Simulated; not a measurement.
# Cd2SeS at 3 levels of theory: results, times and hardware

The system is a periodic cell of composition Cd2SeS. A relaxation of cell and atoms at the r²SCAN level (16 atoms, 4×4×4 k mesh) needed 4.5 min, on 8 threads of an Intel Xeon Platinum 8488C (Sapphire Rapids).

Starting cell: 16 atoms, space group P1, edges of 7.307, 8.056 and 8.437 Å, angles of 105.2°, 90° and 117°, 26.44 Å³ per atom. Relaxations of cell and atoms, run with an electronic-structure code. Settings: a 4×4×4 k mesh; no spin polarisation.
- LDA (plane waves to 420 eV with PAW (an earlier set); also fields on a grid): 2.2 min on 8 threads of an Intel Xeon 6975P-C (Granite Rapids); relaxed volume 25.41 Å³/atom, gap 0.72 eV
- PBEsol (plane waves to 420 eV with PAW (an earlier set); also fields on a grid): 2.3 min on 8 threads of an Intel Xeon 6975P-C (Granite Rapids); relaxed volume 26.35 Å³/atom, gap 0.79 eV
- r²SCAN (plane waves to 500 eV with PAW (an earlier set)): 4.5 min on 8 threads of an Intel Xeon Platinum 8488C (Sapphire Rapids); relaxed volume 27.07 Å³/atom, gap 1.33 eV

No ratio to LDA is drawn for r²SCAN, since the runs differ in hardware and settings.

The r²SCAN run was launched with `dft run input.yaml --threads 8 --pin off --max-ram 22528MiB --backend cpu --events-out ev --progress --plain --runs-dir out`.

Times are wall-clock times, each measured once on a shared host, where other jobs can slow it. The times of the program are those of a development build of December 2026. Gaps are read on the k mesh, which can miss the band edges. The results hold for the settings shown, and need not be converged.
